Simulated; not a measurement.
How long does PBE0 take for CLiMgN?

CLiMgN has 4 atoms, and is taken here as neutral and with spin multiplicity 3, which need not be its ground state. A run at the PBE0/def2-TZVPD level (126 basis functions) needed 11 s, on 1 thread of an Intel Xeon at 2.5 GHz (Skylake/Cascade Lake). Every run below took under a minute.

Neighbour distances include: Mg–C 2.45 Å, Li–Mg 2.87 Å, C–N 1.17 Å, Li–N 1.86 Å. Single point, run with an electronic-structure code. Settings: def2-TZVPD (126 functions); unrestricted. PBE0 took 11 s on 1 thread of an Intel Xeon at 2.5 GHz (Skylake/Cascade Lake). Result: energy −300.20826 hartree.

Another geometry was used too. Neighbour distances include: Mg–C 2.38 Å, Li–Mg 2.51 Å, C–N 1.17 Å, Li–N 1.89 Å. Single point, computed with an electronic-structure code. Settings: def2-SVP (55 functions); unrestricted; no search from other starts. r²SCAN-D4 took 4.8 s on 1 thread of an Intel Xeon at 2.5 GHz (Skylake/Cascade Lake). Result: energy −300.16165 hartree.

The PBE0/def2-TZVPD run was launched with:
    dft run input.yaml --threads 1 --pin off --max-ram 2610MiB --events-out events.jsonl --progress --plain --runs-dir runs

Each time is the wall time of a single run on a host shared with other jobs, which makes it rough. The times of the program are those of a development build of December 2026. Unless noted, its times include a search for a lower state from other starts. Results belong to these settings; their convergence is not shown here.
